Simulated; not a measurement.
# C3H7Zn: results and run times by method

C3H7Zn has 11 atoms, and is taken here with a charge of +1 and with spin multiplicity 1. A run at the CCSD(T)/def2-SVP level (108 basis functions) needed 13 s, on 2 threads of an Intel Xeon at 2.7 GHz.

Neighbour distances: Zn–C 2.03 Å, C–C 1.50 to 1.53 Å, C–H 1.11 to 1.12 Å. Single points, run with an electronic-structure code. Each run used 2 threads of an Intel Xeon at 2.7 GHz.

| Method | Basis | Energy (hartree) | Correlation energy (hartree) | Wall time | Notes |
| --- | --- | --- | --- | --- | --- |
| MP2 | def2-TZVPP (255 functions) | −1896.59017 | −1.34722 | 8.7 s | 8 frozen orbitals |
| CCSD(T) | def2-SVP (108 functions) | −1895.71043 | −0.83739 | 13 s | 8 frozen orbitals |

No cost ratio is given, since the runs differ in settings.

Another geometry was used too. Neighbour distances: Zn–C 2.09 Å, C–C 1.48 to 1.55 Å, C–H 1.09 Å. Single point, computed with an electronic-structure code. Settings: def2-SVP (108 functions); no search from other starts. r²SCAN-D4 took 1.4 s on 2 threads of an Intel Xeon at 2.7 GHz. Result: energy −1897.19049 hartree.

The CCSD(T)/def2-SVP run was launched with `dft run input.yaml --threads 2 --pin off --max-ram 4350MiB --events-out events.jsonl --progress --plain --runs-dir runs`.

Times are wall-clock times, each measured once on a shared host, where other jobs can slow it. The program was a development build of December 2026, and later builds may differ in speed. Unless noted, its times include a search for a lower state from other starts. Results belong to these settings; their convergence is not shown here.
